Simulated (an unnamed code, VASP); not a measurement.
# ZnSnSb2 at 2 levels of theory: results, times and hardware

The system is a crystal of composition ZnSnSb2. A relaxation of cell and atoms at the r²SCAN+rVV10 level (8 atoms, 6×4×4 k mesh) took 76 s in the unnamed code, on 4 threads of an Intel Xeon 6975P-C (Granite Rapids).

Starting cell: 8 atoms, space group Pmn2_1, edges of 4.457, 7.637 and 7.288 Å, angles of 90°, 31.01 Å³ per atom. Relaxation of cell and atoms, computed with the unnamed code. Further output: fields on a grid. Settings: plane waves to 500 eV with PAW; a 6×4×4 k mesh; no spin polarisation. r²SCAN+rVV10 took 76 s on 4 threads of an Intel Xeon 6975P-C (Granite Rapids). Result: relaxed volume 31.12 Å³/atom, no gap.

The cell is the same as at the start above. Single point with forces, stress and fields on a grid, run with VASP 6.6.1. Settings: plane waves to 500 eV with PAW (Sb, Sn_d, Zn); a 6×4×4 k mesh; no spin polarisation; PBEsol. Result: no gap, pressure 0.1 GPa, largest force 0.011 eV/Å.

The r²SCAN+rVV10 run was launched with `dft run input.yaml --threads 4 --pin off --max-ram 4608MiB --backend cpu --events-out ev --progress --plain --runs-dir out`.

Times are wall-clock times, each measured once on a host shared with other jobs, which makes it rough. The times of the unnamed code are those of a development build of December 2026. The results hold for the settings shown, and need not be converged.
